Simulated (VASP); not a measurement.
# NaUO4 at 3 levels of theory: results, times and hardware

The system is a crystal of composition NaUO4. A run at the r²SCAN level (6 atoms, 5×5×5 k mesh) needed 5.6 min in VASP, with 1 MPI rank on an Intel Xeon Platinum 8375C (Ice Lake). Every run below took under ten minutes.

Cell: 6 atoms, space group R-3m, edges of 6.314 Å, angles of 36.5°, 13.28 Å³ per atom. Single points with forces and stress, run with VASP 6.6.1. Settings: a 5×5×5 k mesh; no spin polarisation. Each run used 1 MPI rank on an Intel Xeon Platinum 8375C (Ice Lake).

| Method | Basis | Gap (eV) | Pressure (GPa) | Largest force (eV/Å) | Wall time | Notes |
| --- | --- | --- | --- | --- | --- | --- |
| LDA | PAW (Na_pv, O, U), 600 eV | none | −6.7 | 0.617 | 2.5 min |  |
| PBEsol | PAW (Na_pv, O, U), 600 eV | none | −2.9 | 0.473 | 3.1 min |  |
| r²SCAN | PAW (Na_pv, O, U), 520 eV | none | −1.8 | 0.542 | 5.6 min | also populations |

No ratio to LDA is drawn for r²SCAN, since the runs differ in settings. The time of r²SCAN includes a first step with PBE, which took 80 s.

Each step of the r²SCAN run was launched with `mpirun -np 1 vasp_std > vasp.out`.

Times are wall-clock times, each measured once on a shared host, where other jobs can slow it. The results hold for the settings shown, and need not be converged.
